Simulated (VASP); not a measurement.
# Timings for TmS: PBE, r²SCAN and more

The system is a crystal of composition TmS. A run at the r²SCAN+U level (2 atoms, 5×5×5 k mesh) needed 7.3 min in VASP, with 1 MPI rank on an Intel Xeon Platinum 8375C (Ice Lake). Every run below took under ten minutes.

Cell: 2 atoms, space group F-43m, edges of 4.450 Å, angles of 60°, 31.16 Å³ per atom. Single points with populations and fields on a grid, computed with VASP 6.6.1. Settings: a 5×5×5 k mesh; spin-polarised.
- PBE+U (plane waves to 600 eV with PAW (S, Tm); U = 4 eV on Tm): 1.9 min with 1 MPI rank on an AMD EPYC 7R13 (Zen 3); no gap, pressure 0.2 GPa, net moment 1.01 μB
- PBEsol+U (plane waves to 600 eV with PAW (S, Tm); U = 8 eV on Tm): 55 s with 1 MPI rank on an Intel Xeon Platinum 8559C (Emerald Rapids); no gap, pressure −2.9 GPa, net moment 1.02 μB
- r²SCAN+U (plane waves to 520 eV with PAW (S, Tm); U = 2 eV on Tm): 7.3 min with 1 MPI rank on an Intel Xeon Platinum 8375C (Ice Lake); no gap, pressure 0.2 GPa, net moment 1.01 μB

No ratio to PBE+U is drawn for r²SCAN+U, since the runs differ in hardware and settings.

The r²SCAN+U run was launched with `mpirun -np 1 vasp_std > vasp.out`.

Each time is the wall time of a single run on a shared host, where other jobs can slow it. Some runs may not have reached the lowest state. The results hold for the settings shown, and need not be converged.
